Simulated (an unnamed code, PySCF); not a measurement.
# CH2N: results and run times by method

CH2N (SMILES C=[N-]) has 4 atoms, and is taken here with a charge of −1 and with spin multiplicity 1.

Neighbour distances: C–N 1.24 Å, C–H 1.16 Å. Single points, run with PySCF 2.14.0 (with in-house routines).

| Method | Basis | Energy (hartree) | Correlation energy (hartree) | HOMO–LUMO gap (eV) | Wall time | Hardware | Notes |
| --- | --- | --- | --- | --- | --- | --- | --- |
| PBE-D3(BJ) | ma-def2-TZVP (82 functions) | −93.92138 | – | 0.97 | 1.1 s | 1 thread, Arm Neoverse V2 | density fitting |
| r²SCAN-D3(BJ) | ma-def2-TZVP (82 functions) | −93.97522 | – | 1.62 | 1.9 s | 1 thread, Arm Neoverse V2 | density fitting |
| HF | jun-cc-pV(T+d)Z (106 functions) | −93.42212 | – | 6.96 | 0.24 s | 1 thread, Intel Xeon Platinum 8375C (Ice Lake) | density fitting |
| B3LYP-D3(BJ) | ma-def2-TZVP (82 functions) | −94.04320 | – | 2.16 | 0.54 s | 1 thread, Arm Neoverse V2 | density fitting |
| HSE06 | ma-def2-TZVP (82 functions) | −93.92486 | – | 1.81 | 1.3 s | 1 thread, Arm Neoverse V2 | density fitting |
| PBE0-D3(BJ) | jun-cc-pV(T+d)Z (106 functions) | −93.91480 | – | 2.83 | 0.76 s | 1 thread, Arm Neoverse V2 | density fitting |
| MP2 | jun-cc-pV(T+d)Z (106 functions) | −93.80793 | −0.38577 | – | 1.3 s | 1 thread, Intel Xeon Platinum 8375C (Ice Lake) | 2 frozen orbitals |
| CCSD(T) | jun-cc-pV(T+d)Z (106 functions) | −93.83864 | −0.41648 | – | 16 s | 1 thread, Intel Xeon Platinum 8375C (Ice Lake) | 2 frozen orbitals |

No ratio to PBE-D3(BJ)/ma-def2-TZVP is drawn for the higher levels, because of different hardware or settings or a very short run. The highest filled level lies above zero in at least one run, where the extra charge is then held only by the finite basis. MP2/jun-cc-pV(T+d)Z gives 93 % of the correlation energy of CCSD(T)/jun-cc-pV(T+d)Z.

Another geometry was used too. Neighbour distances: C–N 1.23 Å, C–H 1.15 Å. Single points, run with the unnamed code. Settings: def2-TZVPPD (108 functions). Each run used 2 threads of an Arm Neoverse V2.

| Method | Energy (hartree) | Correlation energy (hartree) | Notes |
| --- | --- | --- | --- |
| PBE-D4 | −93.91920 | – |  |
| r²SCAN-D4 | −93.97390 | – |  |
| B3LYP-D4 | −94.04198 | – |  |
| CCSD(T) | −93.83760 | −0.41378 | 2 frozen orbitals |

The CCSD(T)/def2-TZVPPD run was launched with `dft run in.yaml --threads 2 --pin off --events-out ev --progress --plain --max-ram 4352MiB`.

Each time is the wall time of a single run on a host shared with other jobs, which makes it rough. Results belong to these settings; their convergence is not shown here.
